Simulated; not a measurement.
# What LDA and r²SCAN cost for PoTe2

The system is a crystal of composition PoTe2. A run at the r²SCAN level (3 atoms, 6×6×6 k mesh) finished in 14 s, on 2 threads of an Intel Xeon Platinum 8488C (Sapphire Rapids). Every run below took under a minute.

Cell: 3 atoms, space group R-3m, edges of 9.735 Å, angles of 25.9°, 51.54 Å³ per atom. Single points with forces, stress and populations, computed with an electronic-structure code. Settings: plane waves to 600 eV with PAW; a 6×6×6 k mesh; no spin polarisation. Each one ran with 2 threads of an Intel Xeon Platinum 8488C (Sapphire Rapids).

| Method | Gap (eV) | Pressure (GPa) | Largest force (eV/Å) | Wall time | Notes |
| --- | --- | --- | --- | --- | --- |
| LDA | 0.80 | −2.0 | 0.413 | 7.3 s |  |
| PBEsol | 0.86 | −1.3 | 0.284 | 7.5 s |  |
| r²SCAN | 1.09 | −0.5 | 0.110 | 14 s | also fields on a grid |

No ratio to LDA is drawn for r²SCAN, since the runs differ in settings. The gap is 0.29 eV wider with r²SCAN than with LDA.

The r²SCAN run was launched with `dft run input.yaml --threads 2 --pin off --max-ram 3072MiB --backend cpu --events-out ev --progress --plain --runs-dir out`.

Each time is the wall time of a single run on a shared host, where other jobs can slow it. The times of the program are those of a development build of December 2026. Gaps are read on the k mesh, which can miss the band edges. The results hold for the settings shown, and need not be converged.
